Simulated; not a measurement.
# The cost of calculations on In3Ga4SnP8

The system is a crystal of composition In3Ga4SnP8. A relaxation of cell and atoms at the r²SCAN level (16 atoms, 6×6×6 k mesh) took 12 min, on 2 threads of a virtual AMD Turin (Zen 5).

Starting cell: 16 atoms, space group R3m, edges of 7.979, 7.979 and 8.177 Å, angles of 60.8°, 60.8° and 60°, 23.28 Å³ per atom. Relaxation of cell and atoms, run with an electronic-structure code. Settings: plane waves to 500 eV with PAW; a 6×6×6 k mesh; no spin polarisation. r²SCAN took 12 min on 2 threads of a virtual AMD Turin (Zen 5). Result: relaxed volume 23.23 Å³/atom, no gap.

Starting cell: 16 atoms, space group R3m, edges of 7.950, 7.950 and 8.126 Å, angles of 60.7°, 60.7° and 60°, 22.94 Å³ per atom. Relaxation of cell and atoms, run with an electronic-structure code. Settings: plane waves to 420 eV with PAW; a 6×6×6 k mesh; no spin polarisation. PBEsol took 3.4 min on 2 threads of an Intel Xeon Platinum 8488C (Sapphire Rapids). Result: relaxed volume 22.95 Å³/atom, no gap.

The r²SCAN run was launched with `dft run input.yaml --threads 2 --pin off --max-ram 5120MiB --backend cpu --events-out ev --progress --plain --runs-dir out`.

Times are wall-clock times, each measured once on a host shared with other jobs, which makes it rough. The program was a development build of December 2026, and later builds may differ in speed. The results hold for the settings shown, and need not be converged.
